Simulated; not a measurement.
Timings for CH9AlGeSi: LDA, B3LYP and more

CH9AlGeSi (SMILES [AlH2][CH2][SiH2][GeH3]) has 13 atoms, and is taken here as neutral and with spin multiplicity 3, which need not be its ground state. A run at the B3LYP/cc-pVDZ level (122 basis functions) needed 20 s, on 4 threads of an Arm Neoverse V2.

Neighbour distances include: Ge–Si 2.39 Å, Si–C 1.86 Å, Al–C 1.98 Å, Ge–H 1.53 to 1.59 Å. Single points, run with an electronic-structure code. Each run used 4 threads of an Arm Neoverse V2.

Method  Basis                        Energy (hartree)  Dipole (D)  Wall time  Notes
LDA     aug-cc-pVTZ (412 functions)  −2646.51838       –           27 s       unrestricted; density fitting
r²SCAN  6-31G* (100 functions)       −2651.82808       –           4.2 s      restricted open-shell; no search from other starts
B3LYP   cc-pVDZ (122 functions)      −2652.28687       3.45        20 s       unrestricted; also forces

No ratio to LDA/aug-cc-pVTZ is drawn for r²SCAN/6-31G* or B3LYP/cc-pVDZ, since the runs differ in settings.

The B3LYP/cc-pVDZ run was launched with:
    dft run in.yaml --threads 4 --pin off --events-out ev --progress --plain --max-ram 10444MiB

Times are wall-clock times, each measured once on a host shared with other jobs, which makes it rough. The times of the program are those of a development build of December 2026. Unless noted, its times include a search for a lower state from other starts. The results hold for the settings shown, and need not be converged.
